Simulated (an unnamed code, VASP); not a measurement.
# Sn3N4Te: results and run times by method

The system is a crystal of composition Sn3N4Te. A run at the r²SCAN level (8 atoms, 10×4×6 k mesh) finished in 2.3 min in the unnamed code, on 1 thread of an Arm Neoverse V1.

Starting cell: 8 atoms, space group Pmm2, edges of 3.522, 8.182 and 5.210 Å, angles of 90°, 18.77 Å³ per atom. Relaxation of cell and atoms, computed with VASP 6.6.1. Settings: plane waves to 600 eV with PAW (N, Sn_d, Te); a 6×2×4 k mesh; no spin polarisation; PBE. Result: relaxed volume 18.56 Å³/atom, no gap.

Another cell: 8 atoms, space group Pmm2, edges of 3.391, 8.519 and 5.142 Å, angles of 90°, 18.57 Å³ per atom. Single point with forces and stress, run with the unnamed code. Settings: plane waves to 500 eV with PAW; a 10×4×6 k mesh; no spin polarisation. r²SCAN took 2.3 min on 1 thread of an Arm Neoverse V1. Result: no gap, pressure −3.5 GPa, largest force 0.280 eV/Å.

The r²SCAN run was launched with `dft run input.yaml --threads 1 --pin off --max-ram 2560MiB --backend cpu --events-out ev --progress --plain --runs-dir out`.

Times are wall-clock times, each measured once on a host shared with other jobs, which makes it rough. The times of the unnamed code are those of a development build of December 2026. The results hold for the settings shown, and need not be converged.
